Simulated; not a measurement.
# The cost of calculations on SiSbH3ClF

SiSbH3ClF (SMILES F[SiH2][SbH][Cl]) has 7 atoms, and is taken here as neutral and with spin multiplicity 1. A run at the CCSD(T)/def2-SVP level (91 basis functions) finished in 3.6 s, on 2 threads of an Intel Xeon 6975P-C (Granite Rapids).

Neighbour distances include: Sb–Cl 2.41 Å, Si–Sb 2.58 Å, Si–F 1.63 Å, Sb–H 1.72 Å. Single points, computed with an electronic-structure code. Settings: core potential. Hardware for each run: 2 threads of an Intel Xeon 6975P-C (Granite Rapids).

| Method | Basis | Energy (hartree) | Correlation energy (hartree) | Wall time | Notes |
| --- | --- | --- | --- | --- | --- |
| MP2 | def2-TZVPP (207 functions) | −1089.95287 | −0.90777 | 2.9 s | 15 frozen orbitals |
| CCSD(T) | def2-SVP (91 functions) | −1089.22254 | −0.58504 | 3.6 s | 15 frozen orbitals |

No ratio is drawn from the two times, since the runs differ in settings.

Another geometry was used too. Neighbour distances include: Sb–Cl 2.36 Å, Si–Sb 2.56 Å, Si–F 1.62 Å, Sb–H 1.72 Å. Single point, run with an electronic-structure code. Settings: def2-SVP (91 functions); no search from other starts; core potential. r²SCAN-D4 took 0.88 s on 2 threads of an Intel Xeon 6975P-C (Granite Rapids). Result: energy −1091.34383 hartree, HOMO–LUMO gap 3.96 eV.

The CCSD(T)/def2-SVP run was launched with `dft run input.yaml --threads 2 --pin off --max-ram 5220MiB --events-out events.jsonl --progress --plain --runs-dir runs`.

Times are wall-clock times, each measured once on a host shared with other jobs, which makes it rough. The times of the program are those of a development build of December 2026. Unless noted, its times include a search for a lower state from other starts. Results belong to these settings; their convergence is not shown here.
